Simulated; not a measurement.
BGe2HOCl at 4 levels of theory: results, times and hardware

BGe2HOCl has 6 atoms, and is taken here with a charge of +1 and with spin multiplicity 1. A run at the CCSD(T)/def2-SVP level (115 basis functions) took 23 s, on 2 threads of an Arm Neoverse V2. Every run below took under a minute.

Neighbour distances include: Ge–Cl 2.39 to 2.48 Å, Ge–O 1.78 Å, B–Ge 2.24 Å, B–O 1.36 Å. Single points, run with an electronic-structure code. Hardware for each run: 2 threads of an Arm Neoverse V2.

Method   Basis                       Energy (hartree)  Correlation energy (hartree)  HOMO–LUMO gap (eV)  Wall time  Notes
PBE0     def2-TZVPD (240 functions)  −4713.95771       –                             2.78                16 s       also forces
MP2      def2-TZVPP (214 functions)  −4711.19309       −0.93369                      –                   13 s       25 frozen orbitals
CCSD(T)  def2-SVP (115 functions)    −4710.27938       −0.82898                      –                   23 s       25 frozen orbitals

No ratio to PBE0/def2-TZVPD is drawn for MP2/def2-TZVPP or CCSD(T)/def2-SVP, since the runs differ in settings.

Another geometry was used too. Neighbour distances include: Ge–Cl 2.29 to 2.42 Å, Ge–O 1.73 Å, B–Ge 2.27 Å, B–O 1.34 Å. Single point, computed with an electronic-structure code. Settings: def2-SVP (115 functions); no search from other starts. r²SCAN-D4 took 3.3 s on 2 threads of an Arm Neoverse V2. Result: energy −4713.84744 hartree, HOMO–LUMO gap 1.23 eV.

The CCSD(T)/def2-SVP run was launched with:
    dft run input.yaml --threads 2 --pin off --max-ram 4350MiB --events-out events.jsonl --progress --plain --runs-dir runs

Each time is the wall time of a single run on a shared host, where other jobs can slow it. The program was a development build of December 2026, and later builds may differ in speed. Unless noted, its times include a search for a lower state from other starts. The results hold for the settings shown, and need not be converged.
